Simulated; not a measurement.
# NaBH2O at 6 levels of theory: results, times and hardware

NaBH2O (SMILES O[BH][Na]) has 5 atoms, and is taken here as neutral and with spin multiplicity 1. A run at the CCSD(T)/def2-TZVPP level (122 basis functions) finished in 8.5 s, on 2 threads of an Arm Neoverse V2. Every run below took under ten seconds.

Neighbour distances: Na–B 2.51 Å, B–O 1.37 Å, O–H 0.96 Å, B–H 1.22 Å. Single points, run with an electronic-structure code. Settings: def2-TZVPP (122 functions). Hardware for each run: 2 threads of an Arm Neoverse V2.

| Method | Energy (hartree) | Correlation energy (hartree) | HOMO–LUMO gap (eV) | Wall time | Notes |
| --- | --- | --- | --- | --- | --- |
| PBE-D4 | −263.36142 | – | – | 0.95 s |  |
| r²SCAN-D4 | −263.50748 | – | – | 2.0 s |  |
| B3LYP-D4 | −263.62438 | – | – | 1.2 s |  |
| PBE0-D4 | −263.37740 | – | 3.12 | 1.1 s |  |
| ωB97M-V | −263.54391 | – | – | 4.2 s |  |
| CCSD(T) | −263.14712 | −0.55925 | – | 8.5 s | 3 frozen orbitals |

With matching settings and hardware, ωB97M-V took about 2.1 times as long as r²SCAN-D4, and CCSD(T) about 4.3 times.

The CCSD(T) run was launched with `dft run in.yaml --threads 2 --pin off --events-out ev --progress --plain --max-ram 4352MiB`.

Times are wall-clock times, each measured once on a host shared with other jobs, which makes it rough. The program was a development build of December 2026, and later builds may differ in speed. Unless noted, its times include a search for a lower state from other starts. The results hold for the settings shown, and need not be converged.
